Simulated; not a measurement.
# The cost of calculations on C2H6ClSc

C2H6ClSc has 10 atoms, and is taken here as neutral and with spin multiplicity 3, which need not be its ground state. A run at the CCSD(T)/def2-SVP level (107 basis functions) needed 57 s, on 2 threads of an Arm Neoverse V2. Every run below took under five minutes.

Neighbour distances: Sc–Cl 2.30 Å, Sc–C 2.31 Å, C–H 1.10 Å. Single points, computed with an electronic-structure code. Settings: unrestricted. Each one ran with 2 threads of an Arm Neoverse V2.
- MP2 (def2-TZVPP, 252 functions; 12 frozen orbitals): 61 s; energy −1299.33913 hartree, correlation energy −0.81038 hartree
- CCSD(T) (def2-SVP, 107 functions; 12 frozen orbitals): 57 s; energy −1298.87983 hartree, correlation energy −0.69762 hartree

No ratio is drawn from the two times, since the runs differ in settings. The T1 diagnostic reaches 0.063, so coupled cluster is less dependable here than usual.

Another geometry was used too. Neighbour distances: Sc–Cl 2.30 Å, Sc–C 2.16 Å, C–H 1.11 Å. Single point, run with an electronic-structure code. Settings: def2-TZVPD (222 functions); unrestricted. PBE0 took 25 s on 2 threads of an Arm Neoverse V2. Result: energy −1300.28461 hartree.

Another geometry was used too. Neighbour distances: Sc–Cl 2.31 Å, Sc–C 2.31 to 2.32 Å, C–H 1.09 to 1.10 Å. Single point, computed with an electronic-structure code. Settings: def2-SVP (107 functions); unrestricted; no search from other starts. r²SCAN-D4 took 5.7 s on 2 threads of an Arm Neoverse V2. Result: energy −1300.29707 hartree.

The CCSD(T)/def2-SVP run was launched with `dft run input.yaml --threads 2 --pin off --max-ram 5220MiB --events-out events.jsonl --progress --plain --runs-dir runs`.

Times are wall-clock times, each measured once on a host shared with other jobs, which makes it rough. The program was a development build of December 2026, and later builds may differ in speed. Unless noted, its times include a search for a lower state from other starts. Results belong to these settings; their convergence is not shown here.
